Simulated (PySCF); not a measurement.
What KT3 and PBE0 cost for C5H6O2

C5H6O2 (SMILES OCc1ccoc1) has 13 atoms, and is taken here as neutral and with spin multiplicity 1. An NMR calculation at the PBE0/pcSseg-2 level (336 basis functions) needed 70 s in PySCF, on 1 thread of an Intel Xeon Platinum 8259CL (Cascade Lake).

Neighbour distances: C–O 1.35 to 1.42 Å, C–C 1.35 to 1.49 Å, O–H 0.96 Å, C–H 1.08 to 1.10 Å. NMR calculations, run with PySCF 2.14.0 (with in-house routines). Settings: pcSseg-2 (336 functions); density fitting. Each run used 1 thread of an Intel Xeon Platinum 8259CL (Cascade Lake).

Method   Mean C shielding (ppm)  Mean H shielding (ppm)  HOMO–LUMO gap (eV)  Wall time  Notes
KT3      67.7                    26.48                   4.78                1.7 min
B97-2    63.4                    26.48                   6.47                64 s
PBE0     61.9                    26.35                   6.77                70 s       also field gradients
ωB97X-D  60.9                    26.46                   10.37               86 s

At the same numerical settings on the same kind of machine, ωB97X-D took about 0.84 times as long as KT3. A ratio under one can come from fewer iterations or a quieter host. No ratio to KT3 is drawn for PBE0, since the runs differ in settings.

Times are wall-clock times, each measured once on a host shared with other jobs, which makes it rough. Results belong to these settings; their convergence is not shown here.
